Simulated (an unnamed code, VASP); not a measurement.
# How long does r²SCAN take for SrSb2O4?

The system is a crystal of composition SrSb2O4. A relaxation of cell and atoms at the r²SCAN+rVV10 level (7 atoms, 6×4×4 k mesh) took 74 min in VASP, with 1 MPI rank on an AMD EPYC (Zen 5).

Starting cell: 7 atoms, space group P2/m, edges of 3.541, 5.764 and 6.198 Å, angles of 107.3°, 90° and 90°, 17.25 Å³ per atom. Relaxation of cell and atoms, computed with VASP 6.6.1. Settings: plane waves to 660 eV with PAW (O, Sb, Sr_sv); a 6×4×4 k mesh; no spin polarisation. r²SCAN+rVV10 took 74 min with 1 MPI rank on an AMD EPYC (Zen 5). Result: relaxed volume 17.28 Å³/atom, no gap.

The time of r²SCAN+rVV10 includes a first relaxation with PBE, which took 13 min.

Starting cell: 7 atoms, space group P1, edges of 5.795, 3.552 and 6.154 Å, angles of 90°, 108.5° and 88.8°, 17.16 Å³ per atom. Relaxation of cell and atoms, run with the unnamed code. Settings: plane waves to 420 eV with PAW; a 4×6×4 k mesh; no spin polarisation; PBEsol. Result: relaxed volume 19.79 Å³/atom, gap 1.50 eV.

Each step of the r²SCAN+rVV10 run was launched with `mpirun -np 1 vasp_std > vasp.out`.

Times are wall-clock times, each measured once on a shared host, where other jobs can slow it. The unnamed code was a development build of December 2026. Gaps are read on the k mesh, which can miss the band edges. Results belong to these settings; their convergence is not shown here.
